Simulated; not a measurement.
# The cost of calculations on Y2Ge2O7

The system is a periodic cell of composition Y2Ge2O7. A run at the r²SCAN level (22 atoms, 4×4×4 k mesh) finished in 99 s, on 1 thread of an Arm Neoverse N1. Every run below took under five minutes.

Cell: 22 atoms, space group Fd-3m, edges of 7.015 Å, angles of 60°, 11.09 Å³ per atom. Single points with forces, stress, populations and field gradients, computed with an electronic-structure code. Settings: a 4×4×4 k mesh; no spin polarisation. Each one ran with 1 thread of an Arm Neoverse N1.
- PBE (plane waves to 420 eV with PAW): 43 s; gap 3.42 eV, pressure 6.0 GPa, largest force 0.261 eV/Å
- r²SCAN (plane waves to 500 eV with PAW): 99 s; gap 4.12 eV, pressure −0.3 GPa, largest force 0.035 eV/Å

No cost ratio is given, since the runs differ in settings.

The r²SCAN run was launched with `dft run input.yaml --threads 1 --pin off --max-ram 2560MiB --backend cpu --events-out ev --progress --plain --runs-dir out`.

Each time is the wall time of a single run on a host shared with other jobs, which makes it rough. The program was a development build of December 2026, and later builds may differ in speed. Gaps are read on the k mesh, which can miss the band edges. Results belong to these settings; their convergence is not shown here.
